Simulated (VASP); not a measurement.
# How long does r²SCAN take for ZrH4?

The system is a crystal of composition ZrH4. A run at the r²SCAN level (5 atoms, 12×12×8 k mesh) needed 2.3 min in VASP, with 1 MPI rank on an Intel Xeon. Every run below took under five minutes.

Cell: 5 atoms, space group P-6m2, edges of 3.358, 3.358 and 4.111 Å, angles of 90°, 90° and 120°, 8.03 Å³ per atom. Single points with forces and stress, computed with VASP 6.6.1. Settings: a 12×12×8 k mesh; no spin polarisation.
- PBE (plane waves to 520 eV with PAW (H, Zr_sv)): 57 s with 1 MPI rank on an Intel Xeon Platinum 8488C (Sapphire Rapids); no gap, pressure −0.1 GPa, largest force 0.004 eV/Å
- r²SCAN (plane waves to 550 eV with PAW (H, Zr_sv)): 2.3 min with 1 MPI rank on an Intel Xeon; no gap, pressure −1.0 GPa, largest force 0.042 eV/Å

No ratio is drawn from the two times, since the runs differ in hardware and settings. The time of r²SCAN includes a first step with PBE, which took 28 s.

Each step of the r²SCAN run was launched with `mpirun -np 1 vasp_std > vasp.out`.

Times are wall-clock times, each measured once on a host shared with other jobs, which makes it rough. Results belong to these settings; their convergence is not shown here.
